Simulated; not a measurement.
# Timings for Cu2O: r²SCAN and HSE06

The system is a periodic cell of composition Cu2O. A run at the HSE06 level (48 atoms, 1×1×1 k mesh) needed 33 s, on one NVIDIA H100 GPU and 2 threads of an AMD EPYC 7R13 (Zen 3).

Cell: 48 atoms, space group Pn-3m, edges of 8.442 Å, angles of 90°, 12.53 Å³ per atom. Single points with forces, populations and analysis of states, computed with an electronic-structure code. Settings: a 1×1×1 k mesh; no spin polarisation. Each one ran with one NVIDIA H100 GPU and 2 threads of an AMD EPYC 7R13 (Zen 3).
- r²SCAN (plane waves to 500 eV with PAW): 6.6 s; gap 0.84 eV, largest force 0.035 eV/Å
- HSE06 (plane waves to 420 eV with PAW): 33 s; gap 2.14 eV, largest force 0.035 eV/Å

No ratio is drawn from the two times, since the runs differ in settings.

The HSE06 run was launched with `dft run in.yaml --threads 2 --pin off --max-ram 20900MiB --runs-dir r --events-out ev --progress --plain --backend cuda --devices 0, --max-vram 18GiB`.

Times are wall-clock times, each measured once on a host shared with other jobs, which makes it rough. Other jobs may have used the GPU too. The times of the program are those of a development build of December 2026. Gaps are read on the k mesh, which can miss the band edges. The 1×1×1 mesh is coarse, and a denser one would cost more. Results belong to these settings; their convergence is not shown here.
